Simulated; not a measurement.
# How long does CCSD(T) take for C3H6GaNS?

C3H6GaNS has 12 atoms, and is taken here as neutral and with spin multiplicity 1. A run at the CCSD(T)/def2-SVP level (136 basis functions) finished in 22 s, on 2 threads of an Intel Xeon Platinum 8375C (Ice Lake). Every run below took under a minute.

Neighbour distances include: Ga–S 2.79 Å, Ga–C 1.97 to 2.02 Å, C–S 1.88 Å, C–N 1.16 Å. Single points, computed with an electronic-structure code. Hardware for each run: 2 threads of an Intel Xeon Platinum 8375C (Ice Lake).
- MP2 (def2-TZVPP, 298 functions; 18 frozen orbitals): 10 s; energy −2493.47719 hartree, correlation energy −1.09504 hartree
- CCSD(T) (def2-SVP, 136 functions; 18 frozen orbitals): 22 s; energy −2492.78623 hartree, correlation energy −0.98573 hartree

No cost ratio is given, since the runs differ in settings.

Another geometry was used too. Neighbour distances include: Ga–S 2.55 Å, Ga–C 2.02 to 2.06 Å, C–S 1.90 Å, C–N 1.15 Å. Single point, run with an electronic-structure code. Settings: def2-SVP (136 functions); no search from other starts. r²SCAN-D4 took 2.2 s on 2 threads of an Intel Xeon Platinum 8375C (Ice Lake). Result: energy −2495.06490 hartree, HOMO–LUMO gap 4.95 eV.

The CCSD(T)/def2-SVP run was launched with `dft run input.yaml --threads 2 --pin off --max-ram 5220MiB --events-out events.jsonl --progress --plain --runs-dir runs`.

Times are wall-clock times, each measured once on a shared host, where other jobs can slow it. The times of the program are those of a development build of December 2026. Unless noted, its times include a search for a lower state from other starts. The results hold for the settings shown, and need not be converged.
